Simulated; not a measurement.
# The cost of calculations on Zn3H12S3

Zn3H12S3 has 18 atoms, and is taken here with a charge of −1 and with spin multiplicity 2. A run at the PBE0-D4/def2-SVP level (207 basis functions) finished in 30 s, on 4 threads of an Arm Neoverse V2.

Neighbour distances: Zn–H 1.56 to 1.57 Å, S–H 1.36 Å. No bond of normal length joins its 6 pieces, which come within 2.87 Å. Single points, computed with an electronic-structure code. Settings: def2-SVP (207 functions); unrestricted; no search from other starts. Each one ran with 4 threads of an Arm Neoverse V2.

| Method | Energy (hartree) | Wall time | Notes |
| --- | --- | --- | --- |
| PBE-D4 | −6537.33646 | 11 s | started from an earlier run |
| PBE0-D4 | −6537.52220 | 30 s |  |
| r²SCAN0-D4 | −6538.45116 | 80 s | started from an earlier run |

No ratio to PBE-D4 is drawn for PBE0-D4 or r²SCAN0-D4, because of different settings or a start from an earlier run. The highest filled level lies above zero in at least one run, where the extra charge is then held only by the finite basis.

The PBE0-D4 run was launched with `dft run in.yaml --threads 4 --pin off --events-out ev --progress --plain --max-ram 4787MiB`.

Times are wall-clock times, each measured once on a host shared with other jobs, which makes it rough. The program was a development build of December 2026, and later builds may differ in speed. The results hold for the settings shown, and need not be converged.
